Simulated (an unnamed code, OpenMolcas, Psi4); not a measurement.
# The cost of calculations on NH3

NH3 has 4 atoms, and is taken here with a charge of +2 and with spin multiplicity 1.

Neighbour distances: N–H 1.03 Å. Single points, run with the unnamed code. Settings: 3-21G (15 functions). Hardware for each run: 1 thread of an Arm Neoverse V1.

| Method | Energy (hartree) | Correlation energy (hartree) | Wall time | Notes |
| --- | --- | --- | --- | --- |
| PBE | −54.92693 | – | 0.42 s |  |
| SVWN5 | −54.51340 | – | 0.30 s |  |
| r²SCAN | −54.96346 | – | 1.0 s |  |
| HF | −54.72997 | – | 0.06 s |  |
| HSE06 | −54.93424 | – | 0.56 s |  |
| PBE0 | −54.93706 | – | 0.46 s |  |
| ωB97M-V | −54.98618 | – | 5.7 s |  |
| B2PLYP | −54.93936 | – | 0.60 s | 1 frozen orbital |
| MP2 | −54.80433 | −0.07436 | 0.06 s | 1 frozen orbital |
| RPA@PBE | −54.87777 | −0.15093 | 0.60 s | 1 frozen orbital |
| CCSD(T) | −54.82096 | −0.09099 | 0.10 s | 1 frozen orbital |
| CCSDT | −54.82116 | −0.09119 | 0.18 s | 1 frozen orbital |
| CCSDT(Q) | −54.82122 | −0.09125 | 0.18 s | 1 frozen orbital |
| CCSDTQ | −54.82122 | −0.09126 | 1.1 s | 1 frozen orbital |
| full CI | −54.82123 | – | 0.40 s | 1 frozen orbital |

With matching settings and hardware, ωB97M-V took about 5.7 times as long as r²SCAN. No ratio to r²SCAN is drawn for the other higher levels, because of different settings or a very short run. CCSDTQ lies 0.26 millihartree below CCSD(T).

The geometry is the same as above. Single points, run with Psi4 1.11. Settings: cc-pVTZ (72 functions). Each run used 1 thread of an Intel Xeon 6975P-C (Granite Rapids).

| Method | Energy (hartree) | Correlation energy (hartree) | HOMO–LUMO gap (eV) | Notes |
| --- | --- | --- | --- | --- |
| TPSSh | −55.34128 | – | 7.13 |  |
| DSD-PBEP86 | −55.24485 | – | – | 1 frozen orbital; density fitting for correlation |
| MP3 | −55.23145 | −0.16707 | – | 1 frozen orbital |

No ratio to TPSSh is drawn for DSD-PBEP86 or MP3, since the runs differ in settings.

The geometry is the same as above. Single points, run with OpenMolcas 26.06. Settings: 3-21G (15 functions). Each one ran with 1 thread of an Arm Neoverse V2.

| Method | Energy (hartree) | Correlation energy (hartree) | HOMO–LUMO gap (eV) | Notes |
| --- | --- | --- | --- | --- |
| PBE | −54.92693 | – | 4.95 |  |
| r²SCAN | −54.96345 | – | 6.10 |  |
| HF | −54.72997 | – | 20.30 |  |
| B3LYP | −55.00638 | – | 8.15 |  |
| B2PLYP | −54.93936 | – | – | 1 frozen orbital |
| MP2 | −54.80433 | −0.07436 | – | 1 frozen orbital |
| CISD | −54.81815 | −0.08819 | – | 1 frozen orbital |
| CCSD(T) | −54.82096 | −0.09099 | – | 1 frozen orbital |

MP2 gives 82 % of the correlation energy of CCSD(T).

The MP3/cc-pVTZ run was launched with `python calc.py`.

Each time is the wall time of a single run on a shared host, where other jobs can slow it. The times of the unnamed code are those of a development build of December 2026. Unless noted, its times include a search for a lower state from other starts. The results hold for the settings shown, and need not be converged.
